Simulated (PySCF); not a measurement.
# C8H12: results and run times by method

C8H12 (SMILES C#CCC1CCCC1) has 20 atoms, and is taken here as neutral and with spin multiplicity 1. An NMR calculation at the PBE0/pcSseg-1 level (196 basis functions) finished in 54 s in PySCF, on 1 thread of an Arm Neoverse N1. Every run below took under five minutes.

Neighbour distances: C–C 1.20 to 1.54 Å, C–H 1.05 to 1.09 Å. NMR calculations, computed with PySCF 2.14.0 (with in-house routines). Settings: density fitting. Hardware for each run: 1 thread of an Arm Neoverse N1.
- OLYP (6-31G-J, 144 functions): 61 s; mean C shielding 145.3 ppm, mean H shielding 31.08 ppm, HOMO–LUMO gap 6.99 eV
- PBE0 (pcSseg-1, 196 functions; also field gradients): 54 s; mean C shielding 141.8 ppm, mean H shielding 29.88 ppm, HOMO–LUMO gap 8.69 eV

No cost ratio is given, since the runs differ in settings.

Times are wall-clock times, each measured once on a host shared with other jobs, which makes it rough. Results belong to these settings; their convergence is not shown here.
